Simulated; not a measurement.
# What PBE and PBE0 cost for GeF2

The system is a crystal of composition GeF2. A run at the PBE0 level (12 atoms, 4×4×2 k mesh) took 2.9 min, on 4 threads of an Intel Xeon Platinum 8259CL (Cascade Lake).

Starting cell: 12 atoms, space group P2_12_12_1, edges of 4.682, 5.158 and 8.312 Å, angles of 90°, 16.73 Å³ per atom. Relaxations of cell and atoms, computed with an electronic-structure code. Settings: no spin polarisation.

| Method | Basis | k mesh | Relaxed volume (Å³/atom) | Gap (eV) | Wall time | Hardware |
| --- | --- | --- | --- | --- | --- | --- |
| PBE | PAW, 420 eV | 4×4×2 | 18.48 | 4.08 | 3.9 min | 1 thread, Intel Xeon Platinum 8375C (Ice Lake) |
| r²SCAN | PAW (an earlier set), 500 eV | 6×4×4 | 16.31 | 4.59 | 4.5 min | 4 threads, Intel Xeon Platinum 8259CL (Cascade Lake) |

No cost ratio is given, since the runs differ in hardware and settings.

Another cell: 12 atoms, space group P2_12_12_1, edges of 4.674, 5.109 and 8.196 Å, angles of 90°, 16.31 Å³ per atom. Single point with forces, stress, DOS, Bader charges, populations and fields on a grid, computed with an electronic-structure code. Settings: plane waves to 420 eV with PAW (an earlier set); a 4×4×2 k mesh; no spin polarisation. PBE0 took 2.9 min on 4 threads of an Intel Xeon Platinum 8259CL (Cascade Lake). Result: gap 6.05 eV, pressure 1.2 GPa, largest force 0.046 eV/Å.

The PBE0 run was launched with `dft run input.yaml --threads 4 --pin off --max-ram 10240MiB --backend cpu --events-out ev --progress --plain --runs-dir out`.

Each time is the wall time of a single run on a host shared with other jobs, which makes it rough. The program was a development build of December 2026, and later builds may differ in speed. Gaps are read on the k mesh, which can miss the band edges. Results belong to these settings; their convergence is not shown here.
